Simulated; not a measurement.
# C3H3CuO at 3 levels of theory: results, times and hardware

C3H3CuO has 8 atoms, and is taken here with a charge of −1 and with spin multiplicity 2. A run at the PBE0-D4/def2-TZVPD level (226 basis functions) took 15 s, on 4 threads of an Arm Neoverse V2, building on an earlier run.

Neighbour distances: Cu–C 1.81 to 1.89 Å, C–O 1.14 Å, C–C 1.35 Å, C–H 1.10 Å. Single points, computed with an electronic-structure code. Settings: def2-TZVPD (226 functions); unrestricted; no search from other starts; started from an earlier run. Each run used 4 threads of an Arm Neoverse V2.

| Method | Energy (hartree) | Wall time |
| --- | --- | --- |
| PBE-D4 | −1831.48278 | 9.0 s |
| r²SCAN-D4 | −1831.82806 | 21 s |
| PBE0-D4 | −1831.46654 | 15 s |

No ratio to PBE-D4 is drawn for r²SCAN-D4 or PBE0-D4, because of a start from an earlier run. The highest filled level lies above zero in at least one run, where the extra charge is then held only by the finite basis.

The PBE0-D4 run was launched with `dft run in.yaml --threads 4 --pin off --events-out ev --progress --plain --max-ram 3916MiB`.

Each time is the wall time of a single run on a shared host, where other jobs can slow it. The times of the program are those of a development build of December 2026. The results hold for the settings shown, and need not be converged.
